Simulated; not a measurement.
How long does RPA@PBE take for Pt5Sb?

Pt5Sb has 6 atoms, and is taken here with a charge of +1 and with spin multiplicity 1. A run at the RPA@PBE/def2-TZVP level (250 basis functions) took 2.0 min, on 4 threads of an Arm Neoverse V1, building on an earlier run. Every run below took under five minutes.

Neighbour distances: Pt–Pt 2.50 to 3.03 Å, Pt–Sb 2.56 to 2.71 Å. Single points, run with an electronic-structure code. Settings: def2-TZVP (250 functions); no search from other starts; core potential; started from an earlier run. Each run used 4 threads of an Arm Neoverse V1.

Method      Energy (hartree)  Correlation energy (hartree)  HOMO–LUMO gap (eV)  Wall time  Notes
PBE-D4      −837.18412        –                             0.01                11 s       also forces
r²SCAN-D4   −837.26952        –                             0.13                21 s
LC-ωPBE     −836.87536        –                             5.50                39 s
PBE0-D4     −836.85414        –                             1.56                24 s
r²SCANh-D4  −837.10241        –                             0.73                37 s
B2PLYP      −835.75847        –                             –                   36 s       4 frozen orbitals
MP2         −833.88304        −2.76441                      –                   1.8 min    4 frozen orbitals
RPA@PBE     −834.37369        −3.45368                      –                   2.0 min    4 frozen orbitals

No ratio to PBE-D4 is drawn for the higher levels, since the runs differ in settings.

The RPA@PBE run was launched with:
    dft run in.yaml --threads 4 --pin off --events-out ev --progress --plain --max-ram 4787MiB

Times are wall-clock times, each measured once on a shared host, where other jobs can slow it. The program was a development build of December 2026, and later builds may differ in speed. Results belong to these settings; their convergence is not shown here.
